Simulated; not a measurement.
# NbN2H3Cl2: results and run times by method

NbN2H3Cl2 (SMILES [NH]=[Nb]([NH2])([Cl])[Cl]) has 8 atoms, and is taken here as neutral and with spin multiplicity 1. A run at the CCSD(T)/def2-TZVPP level (244 basis functions) finished in 3.2 min, on 4 threads of an Arm Neoverse V2. Every run below took under five minutes.

Neighbour distances: Nb–Cl 2.31 Å, Nb–N 1.73 to 1.94 Å, N–H 1.01 Å. Single points, computed with an electronic-structure code. Settings: core potential. Each run used 4 threads of an Arm Neoverse V2.

| Method | Basis | Energy (hartree) | Correlation energy (hartree) | HOMO–LUMO gap (eV) | Dipole (D) | Wall time | Notes |
| --- | --- | --- | --- | --- | --- | --- | --- |
| LDA | def2-TZVPP (244 functions) | −1085.01667 | – | 4.15 | – | 1.2 s |  |
| BLYP-D4 | def2-TZVPP (244 functions) | −1088.95335 | – | 4.15 | – | 2.2 s |  |
| B97M-V | def2-TZVPP (244 functions) | −1088.74186 | – | 4.66 | – | 9.0 s |  |
| r²SCAN-D4 | def2-TZVPP (244 functions) | −1088.90783 | – | 4.59 | 3.08 | 5.0 s | also forces |
| CAM-B3LYP-D4 | def2-TZVPP (244 functions) | −1088.92283 | – | 8.73 | – | 3.5 s |  |
| HSE06-D4 | def2-TZVPP (244 functions) | −1088.52686 | – | 5.54 | – | 3.2 s |  |
| PBE0-D4 | def2-TZVPP (244 functions) | −1088.54870 | – | 6.32 | – | 2.9 s |  |
| PBE-QIDH | def2-TZVPP (244 functions) | −1088.30396 | – | – | – | 5.5 s | 12 frozen orbitals |
| MP2 | def2-QZVPP (425 functions) | −1087.71961 | −1.40266 | – | – | 14 s | 12 frozen orbitals |
| RPA@PBE | def2-TZVPP (244 functions) | −1088.14252 | −1.93879 | – | – | 4.6 s | 12 frozen orbitals |
| CCSD(T) | def2-TZVPP (244 functions) | −1087.63691 | −1.35529 | – | – | 3.2 min | 12 frozen orbitals |

On like hardware and at like settings, PBE-QIDH/def2-TZVPP took about 4.4 times as long as LDA/def2-TZVPP, RPA@PBE/def2-TZVPP about 3.7 times and CCSD(T)/def2-TZVPP about 160 times. No ratio to LDA/def2-TZVPP is drawn for r²SCAN-D4/def2-TZVPP or MP2/def2-QZVPP, since the runs differ in settings.

The CCSD(T)/def2-TZVPP run was launched with `dft run in.yaml --threads 4 --pin off --events-out ev --progress --plain --max-ram 10444MiB`.

Each time is the wall time of a single run on a shared host, where other jobs can slow it. The program was a development build of December 2026, and later builds may differ in speed. Unless noted, its times include a search for a lower state from other starts. Results belong to these settings; their convergence is not shown here.
